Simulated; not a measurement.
# The cost of calculations on MgPt

The system is a crystal of composition MgPt. A relaxation of cell and atoms at the r²SCAN level (4 atoms, 12×12×8 k mesh) took 1.9 min, on 1 thread of a virtual AMD Turin (Zen 5).

Starting cell: 4 atoms, space group P6_3/mmc, edges of 4.157, 4.157 and 5.502 Å, angles of 90°, 90° and 120°, 20.59 Å³ per atom. Relaxation of cell and atoms, run with an electronic-structure code. Further output: fields on a grid. Settings: plane waves to 500 eV with PAW; a 12×12×8 k mesh; no spin polarisation. r²SCAN took 1.9 min on 1 thread of a virtual AMD Turin (Zen 5). Result: relaxed volume 18.79 Å³/atom, no gap.

Starting cell: 4 atoms, space group P6_3/mmc, edges of 4.502, 4.502 and 5.229 Å, angles of 90°, 90° and 120°, 22.95 Å³ per atom. Relaxation of cell and atoms, computed with an electronic-structure code. Further output: fields on a grid. Settings: plane waves to 420 eV with PAW; a 12×12×10 k mesh; no spin polarisation. PBE took 57 s on 1 thread of an Arm Neoverse V2. Result: relaxed volume 23.02 Å³/atom, no gap.

The r²SCAN run was launched with `dft run input.yaml --threads 1 --pin off --max-ram 2560MiB --backend cpu --events-out ev --progress --plain --runs-dir out`.

Each time is the wall time of a single run on a shared host, where other jobs can slow it. The program was a development build of December 2026, and later builds may differ in speed. The results hold for the settings shown, and need not be converged.
